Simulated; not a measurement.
# How long does CCSD(T) take for NaLiGeH2S?

NaLiGeH2S has 6 atoms, and is taken here as neutral and with spin multiplicity 1. A run at the CCSD(T)/def2-SVPD level (111 basis functions) needed 48 s, on 1 thread of an Intel Xeon at 2.5 GHz (Skylake/Cascade Lake).

Neighbour distances include: Ge–S 2.29 Å, Li–Ge 2.52 Å, Li–S 2.51 Å, Na–Li 2.61 Å. Single points, run with an electronic-structure code. Settings: def2-SVPD (111 functions). Hardware for each run: 1 thread of an Intel Xeon at 2.5 GHz (Skylake/Cascade Lake).

| Method | Energy (hartree) | Correlation energy (hartree) | Wall time | Notes |
| --- | --- | --- | --- | --- |
| PBE-D3(BJ)-ATM | −2645.15243 | – | 13 s |  |
| SVWN5 | −2640.26819 | – | 4.5 s |  |
| HF | −2642.89802 | – | 11 s |  |
| B3LYP-D4 | −2645.86411 | – | 11 s |  |
| HSE06-D4 | −2645.23675 | – | 11 s |  |
| ωB97M-V | −2645.59400 | – | 32 s |  |
| B2PLYP | −2645.11463 | – | 19 s | 15 frozen orbitals |
| MP2 | −2643.30159 | −0.40357 | 9.6 s | 15 frozen orbitals |
| RPA@PBE | −2643.52783 | −0.66753 | 30 s | 15 frozen orbitals |
| CCSD(T) | −2643.35169 | −0.45367 | 48 s | 15 frozen orbitals |

On like hardware and at like settings, ωB97M-V took about 7.0 times as long as SVWN5, and MP2 about 2.1 times. No ratio to SVWN5 is drawn for B2PLYP, RPA@PBE or CCSD(T), because of different settings or searches for a lower state. MP2 gives 89 % of the correlation energy of CCSD(T).

The CCSD(T) run was launched with `dft run molecule.yaml --threads 1 --pin off --max-ram 2610MiB --events-out events.jsonl --progress --plain --runs-dir runs`.

Times are wall-clock times, each measured once on a shared host, where other jobs can slow it. The times of the program are those of a development build of December 2026. Unless noted, its times include a search for a lower state from other starts. Results belong to these settings; their convergence is not shown here.
